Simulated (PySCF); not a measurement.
# C3H12NO3Pr: results and run times by method

C3H12NO3Pr has 20 atoms, and is taken here as neutral and with spin multiplicity 1. A run at the CAM-B3LYP level (191 basis functions) finished in 19 s in PySCF, on 4 threads of an Intel Xeon 6975P-C (Granite Rapids), building on an earlier run. Every run below took under a minute.

Neighbour distances include: Pr–O 2.17 Å, Pr–N 2.67 Å, C–O 1.38 Å, N–H 1.02 Å. Single points with forces, run with PySCF 2.14.0. Settings: Pr lcecp-1-SVP with ECP48, O def2-SVP, C def2-SVP, H def2-SVP, N def2-SVP (191 functions); density fitting; 2 f electrons in the core, outside the multiplicity; started from an earlier run. Each one ran with 4 threads of an Intel Xeon 6975P-C (Granite Rapids).

| Method | Energy (hartree) | HOMO–LUMO gap (eV) | Dipole (D) | Wall time |
| --- | --- | --- | --- | --- |
| r²SCAN | −434.50062 | 4.62 | 4.94 | 23 s |
| CAM-B3LYP | −434.50833 | 7.93 | 5.00 | 19 s |

No ratio is drawn from the two times, because of a start from an earlier run.

The CAM-B3LYP run was launched with `OMP_NUM_THREADS=4 python run.py`.

Each time is the wall time of a single run on a shared host, where other jobs can slow it. The results hold for the settings shown, and need not be converged.
